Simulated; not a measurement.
What PBEsol and r²SCAN cost for LaSF

The system is a crystal of composition LaSF. A relaxation of cell and atoms at the r²SCAN+rVV10 level (6 atoms, 6×6×6 k mesh) finished in 98 s, on 2 threads of an AMD EPYC 7R13 (Zen 3). Every run below took under five minutes.

Starting cell: 6 atoms, space group R-3m, edges of 7.528 Å, angles of 35.8°, 21.80 Å³ per atom. Relaxation of cell and atoms, computed with an electronic-structure code. Settings: plane waves to 500 eV with PAW; a 6×6×6 k mesh; no spin polarisation. r²SCAN+rVV10 took 98 s on 2 threads of an AMD EPYC 7R13 (Zen 3). Result: relaxed volume 22.27 Å³/atom, gap 3.39 eV.

Starting cell: 6 atoms, space group R-3m, edges of 9.051 Å, angles of 27°, 22.45 Å³ per atom. Relaxation of cell and atoms, run with an electronic-structure code. Settings: plane waves to 420 eV with PAW; a 6×6×6 k mesh; no spin polarisation. PBEsol took 5.2 s on 8 threads of an Arm Neoverse V2. Result: relaxed volume 22.57 Å³/atom, gap 2.81 eV.

The r²SCAN+rVV10 run was launched with:
    dft run input.yaml --threads 2 --pin off --max-ram 29491MiB --backend cpu --events-out ev --progress --plain --runs-dir out

Each time is the wall time of a single run on a shared host, where other jobs can slow it. The program was a development build of December 2026, and later builds may differ in speed. Gaps are read on the k mesh, which can miss the band edges. The results hold for the settings shown, and need not be converged.
